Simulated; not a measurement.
# C5H6ClNS: results and run times by method

C5H6ClNS (SMILES SCn1ccc(Cl)c1) has 14 atoms, and is taken here as neutral and with spin multiplicity 1. A run at the r²SCAN-D4/def2-SVP level (150 basis functions) needed 0.70 s, on 4 threads of an AMD EPYC 9R45 (Zen 5).

Neighbour distances include: C–Cl 1.71 Å, C–S 1.85 Å, C–N 1.36 to 1.42 Å, C–C 1.37 to 1.41 Å. Single points, computed with an electronic-structure code. Each one ran with 4 threads of an AMD EPYC 9R45 (Zen 5).
- r²SCAN-D4 (def2-SVP, 150 functions; no search from other starts): 0.70 s; energy −1106.61849 hartree
- HF (STO-3G, 54 functions): 0.12 s; energy −1091.97723 hartree

No ratio is drawn from the two times, since the runs differ in settings.

The r²SCAN-D4/def2-SVP run was launched with `dft run input.yaml --threads 4 --pin off --max-ram 7830MiB --events-out events.jsonl --progress --plain --runs-dir runs`.

Each time is the wall time of a single run on a shared host, where other jobs can slow it. The times of the program are those of a development build of December 2026. Unless noted, its times include a search for a lower state from other starts. Results belong to these settings; their convergence is not shown here.
